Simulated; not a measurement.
What PBE and CCSDT(Q) cost for GeN

GeN has 2 atoms, and is taken here with a charge of −1 and with spin multiplicity 1. A run at the CCSDT(Q)/aug-cc-pVTZ level (105 basis functions) needed 21 s, on one NVIDIA H100 GPU and 2 threads of an AMD EPYC 7R13 (Zen 3). Every run below took under a minute.

Neighbour distances: Ge–N 1.82 Å. Single points, computed with an electronic-structure code.

Method    Basis                        Energy (hartree)  Correlation energy (hartree)  Wall time  Hardware                                            Notes
PBE       aug-cc-pVTZ (105 functions)  −2131.42290       –                             2.1 s      1 thread, AMD EPYC 7R13 (Zen 3)                     unrestricted
B97M-V    aug-cc-pVTZ (105 functions)  −2131.37973       –                             18 s       1 thread, AMD EPYC 7R13 (Zen 3)                     unrestricted
r²SCAN    aug-cc-pVTZ (105 functions)  −2131.74627       –                             12 s       1 thread, AMD EPYC 7R13 (Zen 3)                     unrestricted
HF        aug-cc-pVTZ (105 functions)  −2129.84368       –                             8.5 s      1 thread, AMD EPYC 7R13 (Zen 3)                     unrestricted
B3LYP     aug-cc-pVTZ (105 functions)  −2131.83610       –                             7.5 s      1 thread, AMD EPYC 7R13 (Zen 3)                     unrestricted
PBE0      aug-cc-pVTZ (105 functions)  −2131.45217       –                             11 s       1 thread, AMD EPYC 7R13 (Zen 3)                     unrestricted
ωB97M-V   aug-cc-pVTZ (105 functions)  −2131.65144       –                             25 s       1 thread, AMD EPYC 7R13 (Zen 3)                     unrestricted
B2PLYP    aug-cc-pVTZ (105 functions)  −2131.33196       –                             21 s       1 thread, AMD EPYC 7R13 (Zen 3)                     15 frozen orbitals; unrestricted
MP2       def2-SVPD (58 functions)     −2129.66581       −0.19512                      3.2 s      1 thread, Intel Xeon 6975P-C (Granite Rapids)       15 frozen orbitals; unrestricted
RPA@PBE   aug-cc-pVTZ (105 functions)  −2130.29902       −0.54444                      3.1 s      1 thread, AMD EPYC 7R13 (Zen 3)                     15 frozen orbitals; unrestricted
CCSDT(Q)  aug-cc-pVDZ (59 functions)   −2130.04904       −0.33807                      10 s       1 thread, Intel Xeon 6975P-C (Granite Rapids)       15 frozen orbitals
CCSDT(Q)  aug-cc-pVTZ (105 functions)  −2130.17416       −0.38397                      21 s       1 × NVIDIA H100 + 2 threads, AMD EPYC 7R13 (Zen 3)  15 frozen orbitals

No ratio to PBE/aug-cc-pVTZ is drawn for the higher levels, because of different hardware or settings or searches for a lower state. The highest filled level lies above zero in at least one run, where the extra charge is then held only by the finite basis. ⟨S²⟩ of the unrestricted determinant reaches 1.44, against 0.00 for a pure spin state. A busy host probably lengthened the run of CCSDT(Q)/aug-cc-pVTZ.

The CCSDT(Q)/aug-cc-pVTZ run was launched with:
    dft run in.yaml --threads 2 --pin off --events-out ev --progress --plain --max-ram 24576MiB --backend cuda --devices 0, --max-vram 18GiB

Each time is the wall time of a single run on a host shared with other jobs, which makes it rough. Other jobs may have used the GPU too. The times of the program are those of a development build of December 2026. Unless noted, its times include a search for a lower state from other starts. Results belong to these settings; their convergence is not shown here.
